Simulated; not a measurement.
# The cost of calculations on C2H5NOSn

C2H5NOSn (SMILES NC#[C][SnH2][OH]) has 10 atoms, and is taken here as neutral and with spin multiplicity 1. A run at the CCSD(T)/def2-TZVPP level (244 basis functions) took 2.0 min, on 4 threads of an Intel Xeon at 2.6 GHz. Every run below took under five minutes.

Neighbour distances include: Sn–O 1.97 Å, Sn–C 2.06 Å, C–N 1.33 Å, C–C 1.21 Å. Single points, computed with an electronic-structure code. Settings: core potential. Each run used 4 threads of an Intel Xeon at 2.6 GHz.

| Method | Basis | Energy (hartree) | Correlation energy (hartree) | HOMO–LUMO gap (eV) | Dipole (D) | Wall time | Notes |
| --- | --- | --- | --- | --- | --- | --- | --- |
| PBE-D4 | def2-TZVPP (244 functions) | −423.27518 | – | 4.54 | 4.02 | 2.0 s | also forces |
| r²SCAN-D4 | def2-TZVPP (244 functions) | −423.48695 | – | 5.13 | 4.08 | 3.3 s | also forces |
| PBE0-D4 | def2-TZVPP (244 functions) | −423.28951 | – | 6.54 | – | 2.2 s |  |
| ωB97M-V | def2-TZVPP (244 functions) | −423.39600 | – | 10.24 | 3.91 | 8.0 s | also forces |
| ωB97X-V | def2-TZVPP (244 functions) | −423.43371 | – | 10.67 | – | 6.0 s |  |
| B2PLYP | def2-TZVPP (244 functions) | −423.15326 | – | – | – | 4.5 s | 8 frozen orbitals |
| MP2 | def2-QZVPP (460 functions) | −422.69678 | −1.34670 | – | – | 15 s | 8 frozen orbitals |
| CCSD(T) | def2-TZVPP (244 functions) | −422.47618 | −1.13774 | – | – | 2.0 min | 8 frozen orbitals |

With matching settings and hardware, r²SCAN-D4/def2-TZVPP took about 1.7 times as long as PBE-D4/def2-TZVPP, and ωB97M-V/def2-TZVPP about 4.1 times. No ratio to PBE-D4/def2-TZVPP is drawn for the other higher levels, since the runs differ in settings.

The CCSD(T)/def2-TZVPP run was launched with `dft run in.yaml --threads 4 --pin off --events-out ev --progress --plain --max-ram 10444MiB`.

Each time is the wall time of a single run on a host shared with other jobs, which makes it rough. The times of the program are those of a development build of December 2026. Unless noted, its times include a search for a lower state from other starts. The results hold for the settings shown, and need not be converged.
